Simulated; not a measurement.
# What PBE and r²SCAN cost for WCl5

The system is WCl5 in a periodic box. A relaxation of the atoms at the r²SCAN-D4 level (6 atoms, 1×1×1 k mesh) took 9.1 min, on 8 threads of an Intel Xeon Platinum 8375C (Ice Lake).

Starting cell: 6 atoms, edges of 14.000 Å, angles of 90°. Relaxations of the atoms, run with an electronic-structure code. Further output: populations and fields on a grid. Settings: a 1×1×1 k mesh; spin-polarised.

| Method | Basis | Gap (eV) | Net moment (μB) | Wall time | Hardware |
| --- | --- | --- | --- | --- | --- |
| PBE | PAW, 420 eV | none | 1.00 | 30 s | 8 threads, Arm Neoverse V2 |
| r²SCAN-D4 | PAW, 500 eV | – | 1.00 | 9.1 min | 8 threads, Intel Xeon Platinum 8375C (Ice Lake) |

No cost ratio is given, since the runs differ in hardware and settings.

The r²SCAN-D4 run was launched with `dft run input.yaml --threads 8 --pin off --max-ram 24576MiB --backend cpu --events-out ev --progress --plain --runs-dir out`.

Times are wall-clock times, each measured once on a shared host, where other jobs can slow it. The program was a development build of December 2026, and later builds may differ in speed. With spin, its times can include a search for a lower state. Some runs may not have reached the lowest state. The results hold for the settings shown, and need not be converged.
